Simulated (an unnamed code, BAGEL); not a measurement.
# C3H5F: results and run times by method

C3H5F (SMILES CC=CF) has 9 atoms, and is taken here as neutral and with spin multiplicity 3, which need not be its ground state. A run at the r²SCAN-D4/def2-SVP level (81 basis functions) finished in 1.9 s in the unnamed code, on 2 threads of an Arm Neoverse V2. Every run below took under ten seconds.

Neighbour distances: C–F 1.35 Å, C–C 1.32 to 1.49 Å, C–H 1.08 to 1.09 Å. Single point, run with the unnamed code. Settings: def2-SVP (81 functions); unrestricted; no search from other starts. r²SCAN-D4 took 1.9 s on 2 threads of an Arm Neoverse V2. Result: energy −216.69898 hartree.

Another geometry was used too. Neighbour distances: C–F 1.34 Å, C–C 1.32 to 1.49 Å, C–H 1.09 Å. Single point, computed with BAGEL 1.2.2. Settings: cc-pVDZ (81 functions); restricted open-shell; density fitting with qzvpp-jkfit. HF took 1.4 s on 1 thread of an Arm Neoverse V2. Result: energy −215.79135 hartree, dipole 1.96 D.

The r²SCAN-D4/def2-SVP run was launched with `dft run input.yaml --threads 2 --pin off --max-ram 4350MiB --events-out events.jsonl --progress --plain --runs-dir runs`.

Each time is the wall time of a single run on a shared host, where other jobs can slow it. The times of the unnamed code are those of a development build of December 2026. Results belong to these settings; their convergence is not shown here.
